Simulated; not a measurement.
What PBE and r²SCAN cost for ThNi2H2

The system is a crystal of composition ThNi2H2. A run at the r²SCAN level (5 atoms, 8×8×8 k mesh) took 26 s, on 4 threads of an Arm Neoverse V1. Every run below took under a minute.

Cell: 5 atoms, space group P6/mmm, edges of 4.315, 4.315 and 3.570 Å, angles of 90°, 90° and 120°, 11.51 Å³ per atom. Single points with forces and stress, computed with an electronic-structure code. Settings: an 8×8×8 k mesh. Hardware for each run: 4 threads of an Arm Neoverse V1.

Method  Basis        Gap (eV)  Pressure (GPa)  Net moment (μB)  Wall time  Notes
PBE     PAW, 420 eV  none      0.0             –                2.0 s      no spin polarisation
r²SCAN  PAW, 500 eV  none      −2.3            0.03             26 s       spin-polarised; also populations and fields on a grid

No ratio is drawn from the two times, since the runs differ in settings.

Starting cell: 5 atoms, space group P6/mmm, edges of 4.312, 4.312 and 3.465 Å, angles of 90°, 90° and 120°, 11.16 Å³ per atom. Relaxation at fixed volume, run with an electronic-structure code. Further output: populations. Settings: plane waves to 500 eV with PAW; an 8×8×6 k mesh; spin-polarised. r²SCAN+rVV10 took 18 s on 8 threads of an Arm Neoverse V1. Result: no gap.

The r²SCAN run was launched with:
    dft run input.yaml --threads 4 --pin off --max-ram 6144MiB --backend cpu --events-out ev --progress --plain --runs-dir out

Each time is the wall time of a single run on a host shared with other jobs, which makes it rough. The times of the program are those of a development build of December 2026. With spin, its times can include a search for a lower state. Some runs may not have reached the lowest state. The results hold for the settings shown, and need not be converged.
